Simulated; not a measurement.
# W18CuS36: results and run times by method

The system is a supercell of composition W18CuS36 with a charge of −1 per cell. A run at the HSE06 level (55 atoms, 1×1×1 shifted k mesh) finished in 15 s, on one NVIDIA H100 GPU and 2 threads of an AMD EPYC 7R13 (Zen 3), building on an earlier run. Every run below took under a minute.

Cell: 55 atoms, edges of 9.381, 9.381 and 12.165 Å, angles of 90°, 90° and 120°, 16.86 Å³ per atom. Single points with forces, computed with an electronic-structure code. Settings: a 1×1×1 shifted k mesh; no spin polarisation. Each run used one NVIDIA H100 GPU and 2 threads of an AMD EPYC 7R13 (Zen 3).
- PBE (plane waves to 550 eV with PAW (an earlier set)): 5.0 s; gap 0.29 eV, largest force 0.019 eV/Å
- r²SCAN (plane waves to 500 eV with PAW (an earlier set)): 5.3 s; gap 0.29 eV, largest force 0.312 eV/Å
- HSE06 (plane waves to 420 eV with PAW (an earlier set); started from an earlier run; also populations and analysis of states): 15 s; largest force 0.545 eV/Å

No ratio to PBE is drawn for r²SCAN or HSE06, since the runs differ in settings. At one k point in this cell, the results of HSE06 may be off.

Each time is the wall time of a single run on a shared host, where other jobs can slow it. Other jobs may have used the GPU too. The times of the program are those of a development build of December 2026. Gaps lie between the cell's highest filled and lowest empty level on the k mesh. The 1×1×1 mesh is coarse, and a denser one would cost more. The results hold for the settings shown, and need not be converged.
